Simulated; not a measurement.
# How long does r²SCAN take for KErS2?

The system is a periodic cell of composition KErS2. A run at the r²SCAN level (8 atoms, 5×5×3 k mesh) took 34 min, on 1 thread of an AMD EPYC 7R43 (Zen 3), building on an earlier run.

Cell: 4 atoms, edges of 7.710, 7.705 and 7.710 Å, angles of 30.3°, 30.2° and 30.3°, 25.74 Å³ per atom. Single point with forces, stress and populations, run with an electronic-structure code. Settings: plane waves to 420 eV with PAW; a 6×6×6 k mesh; spin-polarised. PBE+U (U = 6 eV on Er) took 2.1 min on 2 threads of an Arm Neoverse V2. Result: gap 1.84 eV, pressure 0.0 GPa, net moment 3.00 μB.

Another cell: 8 atoms, space group R-3m, edges of 7.561, 7.561 and 15.122 Å, angles of 30.3°, 24.35 Å³ per atom. Single point with forces, stress, bands on a path, DOS, Bader charges, populations and fields on a grid, computed with an electronic-structure code. Settings: plane waves to 500 eV with PAW; a 5×5×3 k mesh; spin-polarised; symmetry off; started from an earlier run. r²SCAN took 34 min on 1 thread of an AMD EPYC 7R43 (Zen 3). Result: gap 1.59 eV, pressure 2.4 GPa.

The r²SCAN run was launched with `dft run input.yaml --threads 1 --pin off --max-ram 2560MiB --backend cpu --events-out ev --progress --plain --runs-dir out`.

Times are wall-clock times, each measured once on a shared host, where other jobs can slow it. The times of the program are those of a development build of December 2026. With spin, its times can include a search for a lower state. Gaps are read on the k mesh, which can miss the band edges. Some runs may not have reached the lowest state. The results hold for the settings shown, and need not be converged.
